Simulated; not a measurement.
# Timings for TiH3S3F: RPBE, B2PLYP and more

TiH3S3F has 8 atoms, and is taken here with a charge of +1 and with spin multiplicity 2. A run at the B2PLYP/ANO-RCC-VTZP level (233 basis functions) needed 2.2 min, on 4 threads of an Intel Xeon Platinum 8488C (Sapphire Rapids). Every run below took under five minutes.

Neighbour distances: Ti–S 2.28 Å, Ti–F 1.74 Å, S–H 1.35 Å. Single points with forces, run with an electronic-structure code. Settings: unrestricted. Each one ran with 4 threads of an Intel Xeon Platinum 8488C (Sapphire Rapids).

| Method | Basis | Energy (hartree) | Wall time | Notes |
| --- | --- | --- | --- | --- |
| RPBE-D3(BJ)-ATM | def2-SVP (114 functions) | −2144.90074 | 1.4 s | no search from other starts |
| B2PLYP | ANO-RCC-VTZP (233 functions) | −2152.79241 | 2.2 min | 21 frozen orbitals |

No cost ratio is given, since the runs differ in settings.

Another geometry was used too. Neighbour distances: Ti–S 2.26 Å, Ti–F 1.74 Å, S–H 1.36 Å. Single point, run with an electronic-structure code. Settings: def2-TZVPD (253 functions); unrestricted. PBE0 took 42 s on 2 threads of an Arm Neoverse V1. Result: energy −2144.90400 hartree.

The B2PLYP/ANO-RCC-VTZP run was launched with `dft run in.yaml --threads 4 --pin off --events-out ev --progress --plain --max-ram 10444MiB`.

Times are wall-clock times, each measured once on a shared host, where other jobs can slow it. The program was a development build of December 2026, and later builds may differ in speed. Unless noted, its times include a search for a lower state from other starts. Results belong to these settings; their convergence is not shown here.
